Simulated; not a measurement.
Timings for C6H9NSi: HF and r²SCAN

C6H9NSi (SMILES C=Cn1ccc([SiH3])c1) has 17 atoms, and is taken here as neutral and with spin multiplicity 1. A run at the r²SCAN-D4/def2-SVP level (161 basis functions) took 4.5 s, on 2 threads of an Arm Neoverse V2. Every run below took under ten seconds.

Neighbour distances include: Si–C 1.87 Å, C–N 1.36 to 1.38 Å, C–C 1.33 to 1.42 Å, Si–H 1.46 to 1.47 Å. Single points, run with an electronic-structure code. Hardware for each run: 2 threads of an Arm Neoverse V2.

Method     Basis                     Energy (hartree)  HOMO–LUMO gap (eV)  Wall time  Notes
r²SCAN-D4  def2-SVP (161 functions)  −577.76239        4.23                4.5 s      no search from other starts
HF         STO-3G (53 functions)     −568.95315        –                   0.34 s

No cost ratio is given, since the runs differ in settings.

The r²SCAN-D4/def2-SVP run was launched with:
    dft run input.yaml --threads 2 --pin off --max-ram 5220MiB --events-out events.jsonl --progress --plain --runs-dir runs

Times are wall-clock times, each measured once on a host shared with other jobs, which makes it rough. The program was a development build of December 2026, and later builds may differ in speed. Unless noted, its times include a search for a lower state from other starts. The results hold for the settings shown, and need not be converged.
